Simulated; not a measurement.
# The cost of calculations on CuSiH2SF

CuSiH2SF (SMILES F[Si]([SH2+])[Cu]) has 6 atoms, and is taken here with a charge of +1 and with spin multiplicity 2. A run at the r²SCAN-D4/def2-SVP level (91 basis functions) took 4.2 s, on 2 threads of an Arm Neoverse V1.

Neighbour distances: Cu–Si 2.24 Å, Si–S 2.57 Å, Si–F 1.63 Å, S–H 1.33 to 1.34 Å. Single points, computed with an electronic-structure code. Settings: unrestricted. Each one ran with 2 threads of an Arm Neoverse V1.

| Method | Basis | Energy (hartree) | Wall time | Notes |
| --- | --- | --- | --- | --- |
| r²SCAN-D4 | def2-SVP (91 functions) | −2428.37055 | 4.2 s | no search from other starts |
| HF | STO-3G (43 functions) | −2398.28375 | 14 s |  |

No ratio is drawn from the two times, since the runs differ in settings. ⟨S²⟩ of the unrestricted determinant reaches 2.18, against 0.75 for a pure spin state.

The r²SCAN-D4/def2-SVP run was launched with `dft run input.yaml --threads 2 --pin off --max-ram 4350MiB --events-out events.jsonl --progress --plain --runs-dir runs`.

Times are wall-clock times, each measured once on a shared host, where other jobs can slow it. The program was a development build of December 2026, and later builds may differ in speed. Unless noted, its times include a search for a lower state from other starts. The results hold for the settings shown, and need not be converged.
